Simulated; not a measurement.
# How long does CCSD(T) take for C3H11FOSi2?

C3H11FOSi2 (SMILES CCC[SiH](F)O[SiH3]) has 18 atoms, and is taken here as neutral and with spin multiplicity 1. A run at the CCSD(T)/def2-SVP level (161 basis functions) needed 47 s, on 4 threads of an Arm Neoverse V1. Every run below took under a minute.

Neighbour distances include: Si–F 1.63 Å, Si–O 1.65 to 1.66 Å, Si–C 1.86 Å, C–C 1.52 to 1.53 Å. Single points, run with an electronic-structure code. Each one ran with 4 threads of an Arm Neoverse V1.

| Method | Basis | Energy (hartree) | Correlation energy (hartree) | Wall time | Notes |
| --- | --- | --- | --- | --- | --- |
| MP2 | def2-TZVPP (393 functions) | −873.76333 | −1.25668 | 13 s | 15 frozen orbitals |
| CCSD(T) | def2-SVP (161 functions) | −873.03377 | −1.09828 | 47 s | 15 frozen orbitals |

No ratio is drawn from the two times, since the runs differ in settings.

Another geometry was used too. Neighbour distances include: Si–F 1.61 Å, Si–O 1.61 to 1.63 Å, Si–C 1.89 Å, C–C 1.52 to 1.53 Å. Single point, run with an electronic-structure code. Settings: def2-SVP (161 functions); no search from other starts. r²SCAN-D4 took 2.5 s on 4 threads of an Arm Neoverse V1. Result: energy −874.52339 hartree.

The CCSD(T)/def2-SVP run was launched with `dft run input.yaml --threads 4 --pin off --max-ram 7830MiB --events-out events.jsonl --progress --plain --runs-dir runs`.

Each time is the wall time of a single run on a host shared with other jobs, which makes it rough. The times of the program are those of a development build of December 2026. Unless noted, its times include a search for a lower state from other starts. Results belong to these settings; their convergence is not shown here.
